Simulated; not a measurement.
# SnSiS2 at 2 levels of theory: results, times and hardware

SnSiS2 has 4 atoms, and is taken here as neutral and with spin multiplicity 1. A run at the CCSD(T)/def2-TZVP level (161 basis functions) took 45 s, on 2 threads of an Arm Neoverse V1.

Neighbour distances: Sn–S 2.48 Å, Sn–Si 3.12 Å, Si–S 2.19 Å. Single points, computed with an electronic-structure code. Settings: core potential. Each run used 2 threads of an Arm Neoverse V1.
- PBE0 (def2-TZVPD, 191 functions; also forces): 8.4 s; energy −1299.93061 hartree, HOMO–LUMO gap 3.29 eV, dipole 2.70 D
- CCSD(T) (def2-TZVP, 161 functions; 19 frozen orbitals): 45 s; energy −1298.27390 hartree, correlation energy −0.79496 hartree

No ratio is drawn from the two times, since the runs differ in settings.

The CCSD(T)/def2-TZVP run was launched with `dft run input.yaml --threads 2 --pin off --max-ram 4350MiB --events-out events.jsonl --progress --plain --runs-dir runs`.

Each time is the wall time of a single run on a host shared with other jobs, which makes it rough. The program was a development build of December 2026, and later builds may differ in speed. Unless noted, its times include a search for a lower state from other starts. Results belong to these settings; their convergence is not shown here.
